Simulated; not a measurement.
# How long does CCSD(T) take for C2H4OSn?

C2H4OSn has 8 atoms, and is taken here as neutral and with spin multiplicity 1. A run at the CCSD(T)/def2-TZVPP level (199 basis functions) needed 1.7 min, on 2 threads of an Arm Neoverse V2. Every run below took under five minutes.

Neighbour distances include: Sn–O 2.07 Å, Sn–C 2.10 to 2.44 Å, C–O 1.34 Å, C–C 1.35 Å. Single points, run with an electronic-structure code. Settings: core potential. Hardware for each run: 2 threads of an Arm Neoverse V2.

| Method | Basis | Energy (hartree) | Correlation energy (hartree) | HOMO–LUMO gap (eV) | Dipole (D) | Wall time | Notes |
| --- | --- | --- | --- | --- | --- | --- | --- |
| LDA | def2-TZVPP (199 functions) | −366.54309 | – | 3.15 | – | 1.2 s |  |
| BLYP-D4 | def2-TZVPP (199 functions) | −368.05729 | – | 3.12 | – | 2.5 s |  |
| B97M-V | def2-TZVPP (199 functions) | −368.12966 | – | 3.54 | – | 10 s |  |
| r²SCAN-D4 | def2-TZVPP (199 functions) | −368.14309 | – | 3.68 | 1.97 | 5.5 s | also forces |
| HSE06-D4 | def2-TZVPP (199 functions) | −367.96782 | – | 4.38 | – | 3.1 s |  |
| PBE0-D4 | def2-TZVPP (199 functions) | −367.97762 | – | 5.14 | – | 2.6 s |  |
| r²SCAN0-D4 | def2-TZVPP (199 functions) | −368.09075 | – | 5.46 | – | 4.8 s |  |
| PBE-QIDH | def2-TZVPP (199 functions) | −367.75200 | – | – | – | 5.5 s | 7 frozen orbitals |
| MP2 | def2-QZVPP (373 functions) | −367.41454 | −1.13146 | – | – | 16 s | 7 frozen orbitals |
| RPA@PBE | def2-TZVPP (199 functions) | −367.56083 | −1.34736 | – | – | 6.0 s | 7 frozen orbitals |
| CCSD(T) | def2-TZVPP (199 functions) | −367.20231 | −0.92854 | – | – | 1.7 min | 7 frozen orbitals |

At the same numerical settings on the same kind of machine, PBE-QIDH/def2-TZVPP took about 4.4 times as long as LDA/def2-TZVPP, RPA@PBE/def2-TZVPP about 4.8 times and CCSD(T)/def2-TZVPP about 80 times. No ratio to LDA/def2-TZVPP is drawn for r²SCAN-D4/def2-TZVPP or MP2/def2-QZVPP, since the runs differ in settings.

The CCSD(T)/def2-TZVPP run was launched with `dft run in.yaml --threads 2 --pin off --events-out ev --progress --plain --max-ram 4352MiB`.

Each time is the wall time of a single run on a host shared with other jobs, which makes it rough. The times of the program are those of a development build of December 2026. Unless noted, its times include a search for a lower state from other starts. The results hold for the settings shown, and need not be converged.
